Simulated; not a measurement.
# What HF and r²SCAN cost for CH6AlBGe

CH6AlBGe has 10 atoms, and is taken here as neutral and with spin multiplicity 1. A run at the r²SCAN-D4/def2-SVP level (108 basis functions) took 1.1 s, on 2 threads of an Intel Xeon 6975P-C (Granite Rapids). Every run below took under ten seconds.

Neighbour distances include: Al–Ge 2.60 Å, Ge–C 1.93 Å, Al–C 2.14 Å, B–C 1.52 Å. Single points, computed with an electronic-structure code. Each one ran with 2 threads of an Intel Xeon 6975P-C (Granite Rapids).
- r²SCAN-D4 (def2-SVP, 108 functions; no search from other starts): 1.1 s; energy −2385.46478 hartree, HOMO–LUMO gap 2.98 eV
- HF (STO-3G, 43 functions): 0.16 s; energy −2355.92071 hartree

No ratio is drawn from the two times, since the runs differ in settings.

The r²SCAN-D4/def2-SVP run was launched with `dft run input.yaml --threads 2 --pin off --max-ram 4350MiB --events-out events.jsonl --progress --plain --runs-dir runs`.

Times are wall-clock times, each measured once on a host shared with other jobs, which makes it rough. The times of the program are those of a development build of December 2026. Unless noted, its times include a search for a lower state from other starts. Results belong to these settings; their convergence is not shown here.
